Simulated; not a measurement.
# ZnNH3F: results and run times by method

ZnNH3F (SMILES [NH3+][Zn][F]) has 6 atoms, and is taken here with a charge of +1 and with spin multiplicity 3, which need not be its ground state. A run at the PBE0/def2-TZVPD level (155 basis functions) finished in 2.2 min, on 1 thread of an Arm Neoverse N1. Every run below took under five minutes.

Neighbour distances: Zn–F 1.71 Å, Zn–N 1.95 Å, N–H 1.03 Å. Single point, run with an electronic-structure code. Settings: def2-TZVPD (155 functions); unrestricted. PBE0 took 2.2 min on 1 thread of an Arm Neoverse N1. Result: energy −1935.00350 hartree.

Another geometry was used too. Neighbour distances: Zn–F 1.67 Å, Zn–N 2.01 Å, N–H 1.03 Å. Single point, run with an electronic-structure code. Settings: def2-SVP (74 functions); unrestricted; no search from other starts. r²SCAN-D4 took 31 s on 1 thread of an Arm Neoverse N1. Result: energy −1934.87532 hartree.

The PBE0/def2-TZVPD run was launched with `dft run input.yaml --threads 1 --pin off --max-ram 2610MiB --events-out events.jsonl --progress --plain --runs-dir runs`.

Each time is the wall time of a single run on a host shared with other jobs, which makes it rough. The times of the program are those of a development build of December 2026. Unless noted, its times include a search for a lower state from other starts. The results hold for the settings shown, and need not be converged.
